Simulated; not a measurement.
# The cost of calculations on C6H9NO

C6H9NO (SMILES C=NC12CCCC1O2) has 17 atoms, and is taken here as neutral and with spin multiplicity 1. A run at the r²SCAN-D4/def2-SVP level (157 basis functions) needed 2.3 s, on 4 threads of an Arm Neoverse V1. Every run below took under ten seconds.

Neighbour distances: C–O 1.40 to 1.41 Å, C–N 1.26 to 1.39 Å, C–C 1.47 to 1.54 Å, C–H 1.08 to 1.09 Å. Single points, computed with an electronic-structure code. Hardware for each run: 4 threads of an Arm Neoverse V1.

| Method | Basis | Energy (hartree) | Wall time | Notes |
| --- | --- | --- | --- | --- |
| r²SCAN-D4 | def2-SVP (157 functions) | −363.49123 | 2.3 s | no search from other starts |
| HF | STO-3G (49 functions) | −357.20885 | 0.24 s |  |

No ratio is drawn from the two times, since the runs differ in settings.

The r²SCAN-D4/def2-SVP run was launched with `dft run input.yaml --threads 4 --pin off --max-ram 7830MiB --events-out events.jsonl --progress --plain --runs-dir runs`.

Each time is the wall time of a single run on a host shared with other jobs, which makes it rough. The program was a development build of December 2026, and later builds may differ in speed. Unless noted, its times include a search for a lower state from other starts. Results belong to these settings; their convergence is not shown here.
